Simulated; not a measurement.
Cr3O4 at 9 levels of theory: results, times and hardware

Cr3O4 has 7 atoms, and is taken here with a charge of −1 and with spin multiplicity 2. A run at the RPA@PBE/def2-TZVPD level (304 basis functions) finished in 34 s, on 4 threads of an Arm Neoverse V1, building on an earlier run. Every run below took under five minutes.

Neighbour distances: Cr–Cr 2.31 to 2.68 Å, Cr–O 1.62 to 1.84 Å. Single points, run with an electronic-structure code. Settings: unrestricted; no search from other starts. Each one ran with 4 threads of an Arm Neoverse V1.

Method      Basis                       Energy (hartree)  Correlation energy (hartree)  Wall time  Notes
BLYP-D4     def2-TZVPD (304 functions)  −3434.88405       –                             16 s       started from an earlier run
PBE-D4      def2-TZVPD (304 functions)  −3433.78036       –                             15 s       started from an earlier run; also forces
B97M-V      def2-TZVPD (304 functions)  −3433.82018       –                             52 s       started from an earlier run
r²SCAN-D4   def2-TZVPD (304 functions)  −3434.49877       –                             28 s       started from an earlier run
HF          STO-3G (74 functions)       −3392.43811       –                             7.5 s
PBE0-D4     def2-TZVPD (304 functions)  −3433.67073       –                             26 s       started from an earlier run
r²SCAN0-D4  def2-TZVPD (304 functions)  −3434.24138       –                             43 s       started from an earlier run
MP2         def2-TZVPD (304 functions)  −3431.58206       −2.13299                      89 s       19 frozen orbitals; started from an earlier run
RPA@PBE     def2-TZVPD (304 functions)  −3432.67581       −3.73831                      34 s       19 frozen orbitals; started from an earlier run

No ratio to PBE-D4/def2-TZVPD is drawn for the higher levels, since the runs differ in settings. The highest filled level lies above zero in at least one run, where the extra charge is then held only by the finite basis. ⟨S²⟩ of the unrestricted determinant reaches 7.37, against 0.75 for a pure spin state.

The RPA@PBE/def2-TZVPD run was launched with:
    dft run in.yaml --threads 4 --pin off --events-out ev --progress --plain --max-ram 4787MiB

Times are wall-clock times, each measured once on a shared host, where other jobs can slow it. The times of the program are those of a development build of December 2026. Results belong to these settings; their convergence is not shown here.
